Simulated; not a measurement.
# What LDA and CCSD(T) cost for BP2H5S

BP2H5S (SMILES PBSP) has 9 atoms, and is taken here as neutral and with spin multiplicity 1. A run at the CCSD(T)/def2-TZVPP level (227 basis functions) needed 71 s, on 2 threads of an Intel Xeon Platinum 8175M (Skylake). Every run below took under five minutes.

Neighbour distances include: P–S 2.13 Å, B–S 1.78 Å, B–P 1.90 Å, P–H 1.42 Å. Single points, computed with an electronic-structure code. Each run used 2 threads of an Intel Xeon Platinum 8175M (Skylake).

| Method | Basis | Energy (hartree) | Correlation energy (hartree) | HOMO–LUMO gap (eV) | Dipole (D) | Wall time | Notes |
| --- | --- | --- | --- | --- | --- | --- | --- |
| LDA | def2-TZVPP (227 functions) | −1104.60641 | – | 3.90 | – | 2.0 s |  |
| BLYP-D4 | def2-TZVPP (227 functions) | −1108.80983 | – | 4.01 | – | 3.1 s |  |
| B97M-V | def2-TZVPP (227 functions) | −1108.55803 | – | 4.57 | – | 12 s |  |
| r²SCAN-D4 | def2-TZVPP (227 functions) | −1108.72316 | – | 4.46 | 1.15 | 7.0 s | also forces |
| HF | def2-TZVP (172 functions) | −1106.66831 | – | – | – | 1.9 s |  |
| HSE06-D4 | def2-TZVPP (227 functions) | −1108.36699 | – | 5.17 | – | 6.0 s |  |
| PBE0-D4 | def2-TZVPP (227 functions) | −1108.39091 | – | 5.94 | – | 4.9 s |  |
| ωB97X-V | def2-TZVPP (227 functions) | −1108.64411 | – | 10.28 | – | 12 s |  |
| B2PLYP | def2-TZVPP (227 functions) | −1108.41128 | – | – | – | 8.5 s | 16 frozen orbitals |
| MP2 | def2-QZVPP (417 functions) | −1107.33611 | −0.63467 | – | – | 28 s | 16 frozen orbitals |
| RPA@PBE | def2-TZVPP (227 functions) | −1107.67623 | −1.06467 | – | – | 6.5 s | 16 frozen orbitals |
| CCSD(T) | def2-TZVPP (227 functions) | −1107.35272 | −0.68313 | – | – | 71 s | 16 frozen orbitals |

On like hardware and at like settings, B2PLYP/def2-TZVPP took about 4.3 times as long as LDA/def2-TZVPP, RPA@PBE/def2-TZVPP about 3.3 times and CCSD(T)/def2-TZVPP about 35 times. No ratio to LDA/def2-TZVPP is drawn for r²SCAN-D4/def2-TZVPP or MP2/def2-QZVPP, since the runs differ in settings.

The CCSD(T)/def2-TZVPP run was launched with `dft run in.yaml --threads 2 --pin off --events-out ev --progress --plain --max-ram 4352MiB`.

Times are wall-clock times, each measured once on a host shared with other jobs, which makes it rough. The program was a development build of December 2026, and later builds may differ in speed. Unless noted, its times include a search for a lower state from other starts. Results belong to these settings; their convergence is not shown here.
